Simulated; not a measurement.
# The cost of calculations on Si2NH3OF2

Si2NH3OF2 (SMILES O=[SiH]N[SiH](F)F) has 9 atoms, and is taken here as neutral and with spin multiplicity 1. A run at the r²SCAN-D4/def2-SVP level (107 basis functions) finished in 1.9 s, on 2 threads of an Intel Xeon Platinum 8259CL (Cascade Lake).

Neighbour distances include: Si–F 1.60 Å, Si–O 1.50 Å, Si–N 1.72 Å, Si–H 1.43 to 1.45 Å. Single points, computed with an electronic-structure code. Hardware for each run: 2 threads of an Intel Xeon Platinum 8259CL (Cascade Lake).
- r²SCAN-D4 (def2-SVP, 107 functions; no search from other starts): 1.9 s; energy −909.99219 hartree, HOMO–LUMO gap 5.54 eV
- HF (STO-3G, 41 functions): 0.28 s; energy −896.63043 hartree

No cost ratio is given, since the runs differ in settings.

The r²SCAN-D4/def2-SVP run was launched with `dft run input.yaml --threads 2 --pin off --max-ram 4350MiB --events-out events.jsonl --progress --plain --runs-dir runs`.

Times are wall-clock times, each measured once on a host shared with other jobs, which makes it rough. The times of the program are those of a development build of December 2026. Unless noted, its times include a search for a lower state from other starts. Results belong to these settings; their convergence is not shown here.
